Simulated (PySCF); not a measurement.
Timings for C2H9BN2OSi: KT2 and PBE0

C2H9BN2OSi (SMILES [SiH3]OB1NCCN1) has 16 atoms, and is taken here as neutral and with spin multiplicity 1. An NMR calculation at the PBE0/pcSseg-1 level (171 basis functions) finished in 54 s in PySCF, on 1 thread of an Intel Xeon at 2.5 GHz. Every run below took under five minutes.

Neighbour distances include: Si–O 1.66 Å, B–O 1.37 Å, C–N 1.45 Å, B–N 1.42 to 1.43 Å. NMR calculations, run with PySCF 2.14.0 (with in-house routines). Settings: pcSseg-1 (171 functions); density fitting. Hardware for each run: 1 thread of an Intel Xeon at 2.5 GHz.

Method  Mean C shielding (ppm)  Mean H shielding (ppm)  HOMO–LUMO gap (eV)  Wall time  Notes
KT2     135.6                   27.70                   4.41                85 s
PBE0    138.6                   27.75                   6.72                54 s       continuum solvent, acetonitrile

No cost ratio is given, since the runs differ in settings.

Each time is the wall time of a single run on a shared host, where other jobs can slow it. Results belong to these settings; their convergence is not shown here.
